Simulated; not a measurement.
# Timings for LiMgBr: PBE0 and MP2

LiMgBr has 3 atoms, and is taken here as neutral and with spin multiplicity 1. A run at the MP2/def2-TZVPD level (99 basis functions) finished in 4.2 s, on 1 thread of an Arm Neoverse V1. Every run below took under ten seconds.

Neighbour distances: Li–Br 2.54 Å. No bond of normal length joins Mg and LiBr, which come within 3.53 Å. Single point with forces, run with an electronic-structure code. Settings: def2-SVPD (74 functions). PBE0-D4 took 1.4 s on 1 thread of an Intel Xeon 6975P-C (Granite Rapids). Result: energy −2781.01042 hartree, dipole 11.57 D.

Another geometry was used too. Neighbour distances: Li–Br 2.41 Å. No bond of normal length joins Mg and LiBr, which come within 3.75 Å. Single point with forces, computed with an electronic-structure code. Settings: def2-TZVPD (99 functions). MP2 took 4.2 s on 1 thread of an Arm Neoverse V1. Result: energy −2780.05998 hartree, correlation energy −0.50372 hartree.

The MP2/def2-TZVPD run was launched with `dft run input.yaml --threads 1 --pin off --max-ram 2560MiB --backend cpu --events-out ev --progress --plain --runs-dir out`.

Each time is the wall time of a single run on a shared host, where other jobs can slow it. The times of the program are those of a development build of December 2026. Unless noted, its times include a search for a lower state from other starts. Results belong to these settings; their convergence is not shown here.
